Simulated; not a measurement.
# What PBE and CCSD(T) cost for C2H6Cl2Si

C2H6Cl2Si has 11 atoms, and is taken here with a charge of −1 and with spin multiplicity 2. A run at the CCSD(T)/def2-SVP level (112 basis functions) took 38 s, on 1 thread of an Intel Xeon 6975P-C (Granite Rapids).

Neighbour distances: Si–Cl 2.27 Å, Si–C 1.97 Å, C–H 1.10 to 1.11 Å. Single points, computed with an electronic-structure code. Settings: def2-SVP (112 functions); unrestricted. Hardware for each run: 1 thread of an Intel Xeon 6975P-C (Granite Rapids).

| Method | Energy (hartree) | Correlation energy (hartree) | Wall time | Notes |
| --- | --- | --- | --- | --- |
| PBE | −1288.71979 | – | 3.3 s |  |
| r²SCAN | −1289.23967 | – | 6.6 s |  |
| HF | −1286.79243 | – | 2.0 s |  |
| B3LYP | −1289.41160 | – | 4.5 s |  |
| ωB97M-V | −1289.24695 | – | 16 s |  |
| MP2 | −1287.44733 | −0.65490 | 2.3 s | 17 frozen orbitals |
| CCSD(T) | −1287.53035 | −0.73791 | 38 s | 17 frozen orbitals |

No ratio to PBE is drawn for the higher levels, because of different settings or searches for a lower state. MP2 gives 89 % of the correlation energy of CCSD(T).

The CCSD(T) run was launched with `dft run in.yaml --threads 1 --pin off --max-ram 3480MiB --events-out events.jsonl --progress --plain --runs-dir runs`.

Times are wall-clock times, each measured once on a shared host, where other jobs can slow it. The times of the program are those of a development build of December 2026. Unless noted, its times include a search for a lower state from other starts. Results belong to these settings; their convergence is not shown here.
